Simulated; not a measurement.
# How long does HSE06 take for C7H13GaO2?

C7H13GaO2 has 23 atoms, and is taken here with a charge of +1 and with spin multiplicity 2. A run at the HSE06-D4/def2-TZVP level (405 basis functions) needed 3.5 s, on one NVIDIA H100 GPU and 2 threads of an AMD EPYC 7R13 (Zen 3), building on an earlier run.

Neighbour distances include: Ga–O 1.96 Å, Ga–C 1.96 Å, C–O 1.28 Å, C–C 1.41 to 1.50 Å. Single points, run with an electronic-structure code. Settings: def2-TZVP (405 functions); unrestricted; no search from other starts; density fitting. Hardware for each run: one NVIDIA H100 GPU and 2 threads of an AMD EPYC 7R13 (Zen 3).

| Method | Energy (hartree) | Wall time | Notes |
| --- | --- | --- | --- |
| PBE-D4 | −2349.02082 | 3.2 s | started from an earlier run |
| HSE06-D4 | −2349.05776 | 3.5 s | started from an earlier run |
| PBE0-D4 | −2349.08181 | 4.1 s |  |

No ratio to PBE-D4 is drawn for HSE06-D4 or PBE0-D4, because of different settings or a start from an earlier run.

The starting geometry is the same as above. Geometry optimisation, run with an electronic-structure code. Settings: def2-SVP (223 functions); unrestricted; no search from other starts. r²SCAN-D4 took 27 s on one NVIDIA H100 GPU and 2 threads of an AMD EPYC 7R13 (Zen 3). Result: energy −2348.86496 hartree.

The HSE06-D4/def2-TZVP run was launched with `dft run in.yaml --threads 2 --pin off --events-out ev --progress --plain --max-ram 22528MiB --backend cuda --devices 0, --max-vram 18GiB`.

Each time is the wall time of a single run on a host shared with other jobs, which makes it rough. Other jobs may have used the GPU too. The program was a development build of December 2026, and later builds may differ in speed. The results hold for the settings shown, and need not be converged.
